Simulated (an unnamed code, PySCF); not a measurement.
# C5H9BClN at 3 levels of theory: results, times and hardware

C5H9BClN (SMILES CNBC1CC1=CCl) has 17 atoms, and is taken here as neutral and with spin multiplicity 1. An NMR calculation at the PBE0/pcSseg-1 level (188 basis functions) finished in PySCF.

Neighbour distances include: C–Cl 1.74 Å, C–N 1.44 Å, C–C 1.30 to 1.53 Å, B–N 1.38 Å. Single points, computed with the unnamed code. Hardware for each run: 2 threads of an Intel Xeon at 2.7 GHz.

| Method | Basis | Energy (hartree) | Wall time | Notes |
| --- | --- | --- | --- | --- |
| r²SCAN-D4 | def2-SVP (161 functions) | −735.18293 | 3.3 s | no search from other starts |
| HF | STO-3G (53 functions) | −724.93384 | 0.58 s |  |

No ratio is drawn from the two times, since the runs differ in settings.

Another geometry was used too. Neighbour distances include: C–Cl 1.75 Å, C–N 1.44 Å, B–N 1.38 Å, C–C 1.31 to 1.53 Å. NMR calculation with field gradients and fields on a grid, computed with PySCF 2.14.0 (with in-house routines). Settings: pcSseg-1 (188 functions); density fitting; PBE0. Result: mean C shielding 121.6 ppm, mean H shielding 28.58 ppm, HOMO–LUMO gap 7.10 eV.

The r²SCAN-D4/def2-SVP run was launched with `dft run input.yaml --threads 2 --pin off --max-ram 5220MiB --events-out events.jsonl --progress --plain --runs-dir runs`.

Times are wall-clock times, each measured once on a shared host, where other jobs can slow it. The unnamed code was a development build of December 2026, and later builds may differ in speed. Unless noted, its times include a search for a lower state from other starts. Results belong to these settings; their convergence is not shown here.
